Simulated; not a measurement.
# The cost of calculations on C4H7ClO

C4H7ClO (SMILES C=C(Cl)OCC) has 13 atoms, and is taken here as neutral and with spin multiplicity 1. A run at the CCSD(T)/def2-TZVPP level (295 basis functions) needed 8.0 s, on one NVIDIA H100 GPU and 2 threads of an AMD EPYC 7R13 (Zen 3).

Neighbour distances: C–Cl 1.75 Å, C–O 1.33 to 1.43 Å, C–C 1.32 to 1.50 Å, C–H 1.08 to 1.10 Å. Single points, computed with an electronic-structure code. Each one ran with one NVIDIA H100 GPU and 2 threads of an AMD EPYC 7R13 (Zen 3).

| Method | Basis | Energy (hartree) | Correlation energy (hartree) | HOMO–LUMO gap (eV) | Dipole (D) | Wall time | Notes |
| --- | --- | --- | --- | --- | --- | --- | --- |
| PBE-D4 | def2-TZVPP (295 functions) | −691.66665 | – | 5.04 | 1.63 | 7.0 s | also forces |
| r²SCAN-D4 | def2-TZVPP (295 functions) | −691.97533 | – | 5.48 | 1.70 | 8.0 s | also forces |
| PBE0-D4 | def2-TZVPP (295 functions) | −691.72066 | – | 7.24 | – | 7.0 s |  |
| ωB97M-V | def2-TZVPP (295 functions) | −692.01145 | – | 11.58 | 1.59 | 12 s | also forces |
| ωB97X-V | def2-TZVPP (295 functions) | −691.99749 | – | 11.79 | – | 13 s |  |
| B2PLYP | def2-TZVPP (295 functions) | −691.81037 | – | – | – | 11 s | 10 frozen orbitals |
| MP2 | def2-QZVPP (565 functions) | −691.17673 | −1.17551 | – | – | 10 s | 10 frozen orbitals |
| CCSD(T) | def2-TZVPP (295 functions) | −691.17187 | −1.19391 | – | – | 8.0 s | 10 frozen orbitals |

No ratio to PBE-D4/def2-TZVPP is drawn for the higher levels, because of different settings or a GPU on a shared host.

The CCSD(T)/def2-TZVPP run was launched with `dft run in.yaml --threads 2 --pin off --events-out ev --progress --plain --max-ram 32768MiB --backend cuda --devices 0, --max-vram 18GiB`.

Times are wall-clock times, each measured once on a host shared with other jobs, which makes it rough. Other jobs may have used the GPU too. The program was a development build of December 2026, and later builds may differ in speed. Unless noted, its times include a search for a lower state from other starts. Results belong to these settings; their convergence is not shown here.
